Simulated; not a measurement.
# Timings for Zn2SF2: PBE, CCSD(T) and more

Zn2SF2 has 5 atoms, and is taken here as neutral and with spin multiplicity 1. A run at the CCSD(T)/def2-SVP level (108 basis functions) needed 3.1 s, on 4 threads of an Intel Xeon 6975P-C (Granite Rapids), building on an earlier run.

Neighbour distances: Zn–S 2.15 Å, Zn–F 1.74 Å. Single points, run with an electronic-structure code. Settings: no search from other starts; started from an earlier run. Each run used 4 threads of an Intel Xeon 6975P-C (Granite Rapids).

| Method | Basis | Energy (hartree) | Correlation energy (hartree) | HOMO–LUMO gap (eV) | Dipole (D) | Wall time | Notes |
| --- | --- | --- | --- | --- | --- | --- | --- |
| LDA | def2-TZVP (195 functions) | −4148.50973 | – | 3.93 | – | 0.65 s |  |
| PBE-D4 | def2-TZVP (195 functions) | −4156.03145 | – | 4.01 | – | 1.0 s |  |
| B97M-V | def2-TZVP (195 functions) | −4156.02708 | – | 4.39 | – | 2.8 s |  |
| r²SCAN-D4 | def2-TZVP (195 functions) | −4156.78398 | – | 4.54 | 2.04 | 2.2 s | also forces |
| HF | def2-TZVP (195 functions) | −4152.25808 | – | 11.42 | – | 1.6 s |  |
| BHLYP-D4 | def2-TZVP (195 functions) | −4156.76221 | – | 7.83 | – | 2.1 s |  |
| LC-ωPBE | def2-TZVP (195 functions) | −4156.23193 | – | 10.87 | – | 1.4 s |  |
| PBE0-D4 | def2-TZVP (195 functions) | −4156.09216 | – | 6.07 | – | 2.4 s |  |
| MP2 | def2-TZVP (195 functions) | −4153.76671 | −1.50858 | – | – | 2.0 s | 25 frozen orbitals |
| RPA@PBE | def2-TZVP (195 functions) | −4154.18995 | −2.05553 | – | – | 2.5 s | 25 frozen orbitals |
| CCSD(T) | def2-SVP (108 functions) | −4152.45607 | −1.08657 | – | – | 3.1 s | 25 frozen orbitals |

No ratio to PBE-D4/def2-TZVP is drawn for the higher levels, because of different settings or a start from an earlier run.

The CCSD(T)/def2-SVP run was launched with `dft run in.yaml --threads 4 --pin off --events-out ev --progress --plain --max-ram 3916MiB`.

Times are wall-clock times, each measured once on a host shared with other jobs, which makes it rough. The program was a development build of December 2026, and later builds may differ in speed. Results belong to these settings; their convergence is not shown here.
